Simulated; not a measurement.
# Timings for C5H9NOSi: r²SCAN, CCSD(T) and more

C5H9NOSi (SMILES N#CC1CCOC1[SiH3]) has 17 atoms, and is taken here as neutral and with spin multiplicity 1. A run at the CCSD(T)/def2-SVP level (161 basis functions) finished in 80 s, on 2 threads of an Arm Neoverse V2. Every run below took under five minutes.

Neighbour distances include: Si–C 1.92 Å, C–O 1.42 to 1.44 Å, C–N 1.17 Å, C–C 1.46 to 1.55 Å. Single points, computed with an electronic-structure code. Hardware for each run: 2 threads of an Arm Neoverse V2.
- MP2 (def2-TZVPP, 385 functions; 12 frozen orbitals): 20 s; energy −614.29135 hartree, correlation energy −1.36879 hartree
- CCSD(T) (def2-SVP, 161 functions; 12 frozen orbitals): 80 s; energy −613.67627 hartree, correlation energy −1.22363 hartree

No cost ratio is given, since the runs differ in settings.

Another geometry was used too. Neighbour distances include: Si–C 1.91 Å, C–O 1.41 to 1.43 Å, C–N 1.14 Å, C–C 1.44 to 1.55 Å. Single point, computed with an electronic-structure code. Settings: def2-SVP (161 functions); no search from other starts. r²SCAN-D4 took 3.9 s on 2 threads of an Arm Neoverse V2. Result: energy −614.82400 hartree, HOMO–LUMO gap 5.96 eV.

The CCSD(T)/def2-SVP run was launched with `dft run input.yaml --threads 2 --pin off --max-ram 5220MiB --events-out events.jsonl --progress --plain --runs-dir runs`.

Times are wall-clock times, each measured once on a shared host, where other jobs can slow it. The program was a development build of December 2026, and later builds may differ in speed. Unless noted, its times include a search for a lower state from other starts. The results hold for the settings shown, and need not be converged.
